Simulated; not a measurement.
How long does PBE0 take for CH4ClFGe?

CH4ClFGe (SMILES [CH3][GeH]([F])[Cl]) has 8 atoms, and is taken here as neutral and with spin multiplicity 3, which need not be its ground state. A run at the PBE0/def2-TZVPD level (213 basis functions) needed 2.0 min, on 1 thread of an Intel Xeon at 2.5 GHz (Skylake/Cascade Lake).

Neighbour distances include: Ge–Cl 2.17 Å, Ge–F 1.76 Å, Ge–C 1.94 Å, Ge–H 1.55 Å. Single point, computed with an electronic-structure code. Settings: def2-TZVPD (213 functions); unrestricted. PBE0 took 2.0 min on 1 thread of an Intel Xeon at 2.5 GHz (Skylake/Cascade Lake). Result: energy −2676.92524 hartree.

Another geometry was used too. Neighbour distances include: Ge–Cl 2.09 Å, Ge–F 1.76 Å, Ge–C 1.98 Å, Ge–H 1.51 Å. Single point, run with an electronic-structure code. Settings: def2-SVP (98 functions); unrestricted; no search from other starts. r²SCAN-D4 took 12 s on 1 thread of an Intel Xeon at 2.5 GHz (Skylake/Cascade Lake). Result: energy −2676.77863 hartree.

The PBE0/def2-TZVPD run was launched with:
    dft run input.yaml --threads 1 --pin off --max-ram 2610MiB --events-out events.jsonl --progress --plain --runs-dir runs

Each time is the wall time of a single run on a shared host, where other jobs can slow it. The times of the program are those of a development build of December 2026. Unless noted, its times include a search for a lower state from other starts. Results belong to these settings; their convergence is not shown here.
